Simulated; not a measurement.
# Timings for K2CdI4: PBE and r²SCAN

The system is a crystal of composition K2CdI4. A run at the r²SCAN level (7 atoms, 6×6×6 k mesh) took 45 s, on 1 thread of an AMD EPYC 9R45 (Zen 5), building on an earlier run.

Cell: 7 atoms, space group I4/mmm, edges of 9.767 Å, angles of 143.9°, 143.9° and 52°, 45.91 Å³ per atom. Single points, computed with an electronic-structure code. Settings: a 6×6×6 k mesh; no spin polarisation; started from an earlier run. Each one ran with 1 thread of an AMD EPYC 9R45 (Zen 5).

| Method | Basis | Gap (eV) | Wall time | Notes |
| --- | --- | --- | --- | --- |
| PBE | PAW, 420 eV | 1.53 | 44 s | also bands on a path |
| r²SCAN | PAW, 500 eV | 1.96 | 45 s | also analysis of states |

No ratio is drawn from the two times, since the runs differ in settings.

The r²SCAN run was launched with `dft run input.yaml --threads 1 --pin off --max-ram 2560MiB --backend cpu --events-out ev --progress --plain --runs-dir out`.

Each time is the wall time of a single run on a shared host, where other jobs can slow it. The times of the program are those of a development build of December 2026. Gaps are read on the k mesh, which can miss the band edges. The results hold for the settings shown, and need not be converged.
